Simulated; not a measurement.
# How long does CCSD(T) take for C6H15InO?

C6H15InO (SMILES C[CH](C)[In]([OH])[CH](C)C) has 23 atoms, and is taken here as neutral and with spin multiplicity 1. A run at the CCSD(T)/def2-TZVPP level (477 basis functions) finished in 53 s, on one NVIDIA H100 GPU and 4 threads of an AMD EPYC 7R13 (Zen 3). Every run below took under a minute.

Neighbour distances include: In–O 2.02 Å, In–C 2.17 to 2.18 Å, C–C 1.52 Å, O–H 0.96 Å. Single points, computed with an electronic-structure code. Settings: core potential. Hardware for each run: one NVIDIA H100 GPU and 4 threads of an AMD EPYC 7R13 (Zen 3).

| Method | Basis | Energy (hartree) | Correlation energy (hartree) | HOMO–LUMO gap (eV) | Dipole (D) | Wall time | Notes |
| --- | --- | --- | --- | --- | --- | --- | --- |
| BLYP-D4 | def2-TZVPP (477 functions) | −502.98986 | – | 3.85 | – | 4.9 s |  |
| revPBE-D4 | def2-TZVPP (477 functions) | −503.16059 | – | 4.01 | – | 3.7 s |  |
| B97M-V | def2-TZVPP (477 functions) | −503.14226 | – | 4.11 | – | 7.0 s |  |
| r²SCAN-D4 | def2-TZVPP (477 functions) | −503.04554 | – | 4.35 | 2.48 | 7.5 s | also forces |
| CAM-B3LYP-D4 | def2-TZVPP (477 functions) | −502.98226 | – | 7.73 | – | 6.5 s |  |
| HSE06-D4 | def2-TZVPP (477 functions) | −502.77311 | – | 4.96 | – | 4.1 s |  |
| PBE0-D4 | def2-TZVPP (477 functions) | −502.79425 | – | 5.70 | – | 7.0 s |  |
| PBE-QIDH | def2-TZVPP (477 functions) | −502.53754 | – | – | – | 3.9 s | 11 frozen orbitals |
| MP2 | def2-QZVPP (931 functions) | −502.02769 | −1.88612 | – | – | 8.5 s | 11 frozen orbitals |
| RPA@PBE | def2-TZVPP (477 functions) | −502.61931 | −2.58786 | – | – | 4.8 s | 11 frozen orbitals |
| CCSD(T) | def2-TZVPP (477 functions) | −501.85969 | −1.73457 | – | – | 53 s | 11 frozen orbitals |

No ratio to BLYP-D4/def2-TZVPP is drawn for the higher levels, because of different settings or a GPU on a shared host.

The CCSD(T)/def2-TZVPP run was launched with `dft run in.yaml --threads 4 --pin off --events-out ev --progress --plain --max-ram 66560MiB --backend cuda --devices 0, --max-vram 37GiB`.

Times are wall-clock times, each measured once on a host shared with other jobs, which makes it rough. Other jobs may have used the GPU too. The times of the program are those of a development build of December 2026. Unless noted, its times include a search for a lower state from other starts. The results hold for the settings shown, and need not be converged.
